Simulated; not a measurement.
# Y2CI2 at 6 levels of theory: results, times and hardware

The system is a crystal of composition Y2CI2. A run at the HSE06 level (5 atoms, 6×6×2 k mesh) finished in 89 s, on 4 threads of an AMD EPYC (Zen 3). Every run below took under five minutes.

Cell: 5 atoms, space group P-3m1, edges of 3.858, 3.858 and 10.470 Å, angles of 90°, 90° and 120°, 26.99 Å³ per atom. Single points with forces and stress, computed with an electronic-structure code. Settings: no spin polarisation.

| Method | Basis | k mesh | Gap (eV) | Pressure (GPa) | Largest force (eV/Å) | Wall time | Hardware | Notes |
| --- | --- | --- | --- | --- | --- | --- | --- | --- |
| PBE | PAW, 420 eV | 12×12×4 | 0.46 | 0.9 | 0.048 | 6.1 s | 4 threads, Arm Neoverse V1 | also bands on a path |
| r²SCAN | PAW, 500 eV | 12×12×4 | 0.79 | 0.9 | 0.014 | 12 s | 4 threads, Arm Neoverse V1 | also bands on a path |
| HSE06 | PAW, 420 eV | 6×6×2 | 1.15 | 0.2 | 0.083 | 89 s | 4 threads, AMD EPYC (Zen 3) | also fields on a grid |
| PBE0 | PAW, 420 eV | 6×6×2 | 1.80 | 0.2 | 0.095 | 87 s | 4 threads, Arm Neoverse V2 | also bands on a path and fields on a grid |

No ratio to PBE is drawn for r²SCAN, HSE06 or PBE0, since the runs differ in hardware or settings.

Starting cell: 5 atoms, space group P-3m1, edges of 3.828, 3.828 and 10.388 Å, angles of 90°, 90° and 120°, 26.37 Å³ per atom. Relaxations of cell and atoms, run with an electronic-structure code. Settings: a 12×12×2 k mesh; no spin polarisation. Each one ran with 4 threads of an Arm Neoverse V2.

| Method | Basis | Relaxed volume (Å³/atom) | Gap (eV) | Wall time |
| --- | --- | --- | --- | --- |
| PBE-D4 | PAW, 420 eV | 26.43 | 0.39 | 13 s |
| r²SCAN+rVV10 | PAW, 500 eV | 26.99 | 0.76 | 40 s |

No cost ratio is given, since the runs differ in settings.

The HSE06 run was launched with `dft run input.yaml --threads 4 --pin off --max-ram 4608MiB --backend cpu --events-out ev --progress --plain --runs-dir out`.

Times are wall-clock times, each measured once on a host shared with other jobs, which makes it rough. The times of the program are those of a development build of December 2026. Gaps are read on the k mesh, which can miss the band edges. Results belong to these settings; their convergence is not shown here.
